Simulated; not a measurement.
# The cost of calculations on C2H7NO2Si

C2H7NO2Si (SMILES CC(=O)O[SiH2]N) has 13 atoms, and is taken here as neutral and with spin multiplicity 1. A run at the CCSD(T)/def2-SVP level (123 basis functions) needed 27 s, on 2 threads of an Intel Xeon at 2.7 GHz. Every run below took under a minute.

Neighbour distances include: Si–O 1.74 Å, Si–N 1.71 Å, C–O 1.21 to 1.34 Å, C–C 1.50 Å. Single points, computed with an electronic-structure code. Each one ran with 2 threads of an Intel Xeon at 2.7 GHz.

| Method | Basis | Energy (hartree) | Correlation energy (hartree) | Wall time | Notes |
| --- | --- | --- | --- | --- | --- |
| MP2 | def2-TZVPP (295 functions) | −574.28416 | −1.12853 | 14 s | 10 frozen orbitals |
| CCSD(T) | def2-SVP (123 functions) | −573.68293 | −0.97575 | 27 s | 10 frozen orbitals |

No ratio is drawn from the two times, since the runs differ in settings.

Another geometry was used too. Neighbour distances include: Si–O 1.67 Å, Si–N 1.71 Å, C–O 1.20 to 1.32 Å, C–C 1.51 Å. Single point, run with an electronic-structure code. Settings: def2-SVP (123 functions); no search from other starts. r²SCAN-D4 took 3.6 s on 2 threads of an Intel Xeon at 2.7 GHz. Result: energy −574.71357 hartree.

The CCSD(T)/def2-SVP run was launched with `dft run input.yaml --threads 2 --pin off --max-ram 4350MiB --events-out events.jsonl --progress --plain --runs-dir runs`.

Times are wall-clock times, each measured once on a shared host, where other jobs can slow it. The times of the program are those of a development build of December 2026. Unless noted, its times include a search for a lower state from other starts. Results belong to these settings; their convergence is not shown here.
